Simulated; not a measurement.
# C6H16Si at 3 levels of theory: results, times and hardware

C6H16Si has 23 atoms, and is taken here with a charge of −1 and with spin multiplicity 2. A run at the PBE0-D4/def2-SVP level (182 basis functions) finished in 19 s, on 4 threads of an Intel Xeon at 2.5 GHz. Every run below took under five minutes.

Neighbour distances: Si–C 1.89 to 1.90 Å, C–C 1.53 to 1.54 Å, Si–H 1.51 Å, C–H 1.11 Å. Single points, run with an electronic-structure code. Settings: def2-SVP (182 functions); unrestricted; no search from other starts. Hardware for each run: 4 threads of an Intel Xeon at 2.5 GHz.
- PBE-D4 (started from an earlier run): 12 s; energy −526.95136 hartree
- PBE0-D4: 19 s; energy −527.02548 hartree
- ωB97X-V (started from an earlier run): 99 s; energy −527.29538 hartree

No ratio to PBE-D4 is drawn for PBE0-D4 or ωB97X-V, because of different settings or a start from an earlier run. The highest filled level lies above zero in at least one run, where the extra charge is then held only by the finite basis.

The PBE0-D4 run was launched with `dft run in.yaml --threads 4 --pin off --events-out ev --progress --plain --max-ram 4787MiB`.

Each time is the wall time of a single run on a shared host, where other jobs can slow it. The program was a development build of December 2026, and later builds may differ in speed. Results belong to these settings; their convergence is not shown here.
